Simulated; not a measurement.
# The cost of calculations on CsYb3Ta2W

The system is a crystal of composition CsYb3Ta2W. A run at the r²SCAN level (7 atoms, 6×6×6 k mesh) needed 42 s, on 1 thread of an Intel Xeon Gold 6455B (Sapphire Rapids).

Cell: 7 atoms, space group R-3m, edges of 6.559 Å, angles of 56.9°, 26.50 Å³ per atom. Single points with forces and stress, run with an electronic-structure code. Settings: a 6×6×6 k mesh; no spin polarisation. Each run used 1 thread of an Intel Xeon Gold 6455B (Sapphire Rapids).
- PBE (plane waves to 420 eV with PAW; also bands on a path, DOS, Bader charges and populations): 2.1 min; no gap, pressure 0.0 GPa, largest force 0.001 eV/Å
- r²SCAN (plane waves to 500 eV with PAW): 42 s; no gap, pressure −1.5 GPa, largest force 0.571 eV/Å

No ratio is drawn from the two times, since the runs differ in settings.

The r²SCAN run was launched with `dft run input.yaml --threads 1 --pin off --max-ram 2560MiB --backend cpu --events-out ev --progress --plain --runs-dir out`.

Each time is the wall time of a single run on a shared host, where other jobs can slow it. The program was a development build of December 2026, and later builds may differ in speed. Results belong to these settings; their convergence is not shown here.
